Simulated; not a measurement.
# Timings for Ti3Pd2Si: PBE and r²SCAN

The system is a crystal of composition Ti3Pd2Si. A run at the r²SCAN level (6 atoms, 12×12×4 k mesh) finished in 25 s, on 1 thread of an Intel Xeon 6975P-C (Granite Rapids). Every run below took under a minute.

Cell: 6 atoms, space group P4/mmm, edges of 2.822, 2.822 and 11.446 Å, angles of 90°, 15.19 Å³ per atom. Single points with forces and stress, run with an electronic-structure code. Settings: a 12×12×4 k mesh; no spin polarisation. Hardware for each run: 1 thread of an Intel Xeon 6975P-C (Granite Rapids).

| Method | Basis | Gap (eV) | Pressure (GPa) | Largest force (eV/Å) | Wall time | Notes |
| --- | --- | --- | --- | --- | --- | --- |
| PBE | PAW, 420 eV | none | 0.0 | 0.005 | 47 s | also bands on a path, DOS, Bader charges, populations and fields on a grid |
| r²SCAN | PAW, 500 eV | none | −2.9 | 0.080 | 25 s |  |

No ratio is drawn from the two times, since the runs differ in settings.

The r²SCAN run was launched with `dft run input.yaml --threads 1 --pin off --max-ram 2560MiB --backend cpu --events-out ev --progress --plain --runs-dir out`.

Each time is the wall time of a single run on a host shared with other jobs, which makes it rough. The program was a development build of December 2026, and later builds may differ in speed. Results belong to these settings; their convergence is not shown here.
